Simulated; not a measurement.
# What LDA and r²SCAN cost for Mo4S8

The system is a slab of composition Mo4S8. A relaxation of the atoms and part of the cell at the r²SCAN-D3(BJ) level (12 atoms, 12×12×1 k mesh) needed 5.7 min, on 8 threads of an Intel Xeon at 2.5 GHz (Skylake/Cascade Lake). Every run below took under ten minutes.

Starting cell: 12 atoms, edges of 3.151, 3.151 and 62.580 Å, angles of 90°, 90° and 120°. Relaxations of the atoms and part of the cell, computed with an electronic-structure code. Settings: a 12×12×1 k mesh; no spin polarisation. Each run used 8 threads of an Intel Xeon at 2.5 GHz (Skylake/Cascade Lake).

| Method | Basis | Gap (eV) | Wall time |
| --- | --- | --- | --- |
| LDA | PAW (an earlier set), 420 eV | 0.87 | 2.4 min |
| PBEsol | PAW (an earlier set), 420 eV | 1.11 | 2.3 min |
| r²SCAN-D3(BJ) | PAW (an earlier set), 500 eV | 1.12 | 5.7 min |

No ratio to LDA is drawn for r²SCAN-D3(BJ), since the runs differ in settings.

The r²SCAN-D3(BJ) run was launched with `dft run input.yaml --threads 8 --pin off --max-ram 30720MiB --backend cpu --events-out ev --progress --plain --runs-dir out`.

Each time is the wall time of a single run on a host shared with other jobs, which makes it rough. The program was a development build of December 2026, and later builds may differ in speed. Gaps lie between the cell's highest filled and lowest empty level on the k mesh. Results belong to these settings; their convergence is not shown here.
